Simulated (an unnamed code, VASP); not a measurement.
# SnGe24H3 at 3 levels of theory: results, times and hardware

The system is a slab of composition SnGe24H3. A run at the HSE06 level (28 atoms, 3×3×1 k mesh) took 6.9 min in the unnamed code, on 16 threads of an Arm Neoverse N1.

Cell: 28 atoms, edges of 7.056, 7.056 and 27.370 Å, angles of 90°, 90° and 120°. Single points with fields on a grid, run with the unnamed code. Settings: plane waves to 420 eV with PAW; a 3×3×1 k mesh; no spin polarisation.
- PBE: 18 s on 16 threads of an Arm Neoverse V1; no gap
- HSE06: 6.9 min on 16 threads of an Arm Neoverse N1; no gap

No cost ratio is given, since the runs differ in hardware.

Another structure of this composition: 28 atoms, edges of 6.948, 6.948 and 27.206 Å, angles of 90°, 90° and 120°. Single point with forces, stress and fields on a grid, run with VASP 6.6.1. Settings: plane waves to 450 eV with PAW (Ge_d, H, Sn_d); a 6×6×1 k mesh; no spin polarisation; r²SCAN with 1 MPI rank on an Intel Xeon (Emerald Rapids). Result: no gap, largest force 0.284 eV/Å.

The HSE06 run was launched with `dft run input.yaml --threads 16 --pin off --max-ram 24576MiB --backend cpu --events-out ev --progress --plain --runs-dir out`.

Each time is the wall time of a single run on a shared host, where other jobs can slow it. The unnamed code was a development build of December 2026, and later builds may differ in speed. The results hold for the settings shown, and need not be converged.
